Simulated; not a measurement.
# How long does CCSD(T) take for C4H8O2S?

C4H8O2S (SMILES O=COCCCS) has 15 atoms, and is taken here as neutral and with spin multiplicity 1. A run at the CCSD(T)/def2-SVP level (142 basis functions) finished in 33 s, on 4 threads of an Arm Neoverse V1. Every run below took under a minute.

Neighbour distances include: C–S 1.84 Å, C–O 1.20 to 1.44 Å, C–C 1.52 to 1.53 Å, S–H 1.35 Å. Single points, run with an electronic-structure code. Each run used 4 threads of an Arm Neoverse V1.
- MP2 (def2-TZVPP, 340 functions; 11 frozen orbitals): 9.9 s; energy −704.84092 hartree, correlation energy −1.31524 hartree
- CCSD(T) (def2-SVP, 142 functions; 11 frozen orbitals): 33 s; energy −704.17979 hartree, correlation energy −1.14717 hartree

No cost ratio is given, since the runs differ in settings.

Another geometry was used too. Neighbour distances include: C–S 1.83 Å, C–O 1.19 to 1.43 Å, C–C 1.52 Å, S–H 1.33 Å. Single point, computed with an electronic-structure code. Settings: def2-SVP (142 functions); no search from other starts. r²SCAN-D4 took 2.3 s on 4 threads of an Arm Neoverse V1. Result: energy −705.33334 hartree.

The CCSD(T)/def2-SVP run was launched with `dft run input.yaml --threads 4 --pin off --max-ram 7830MiB --events-out events.jsonl --progress --plain --runs-dir runs`.

Each time is the wall time of a single run on a host shared with other jobs, which makes it rough. The times of the program are those of a development build of December 2026. Unless noted, its times include a search for a lower state from other starts. Results belong to these settings; their convergence is not shown here.
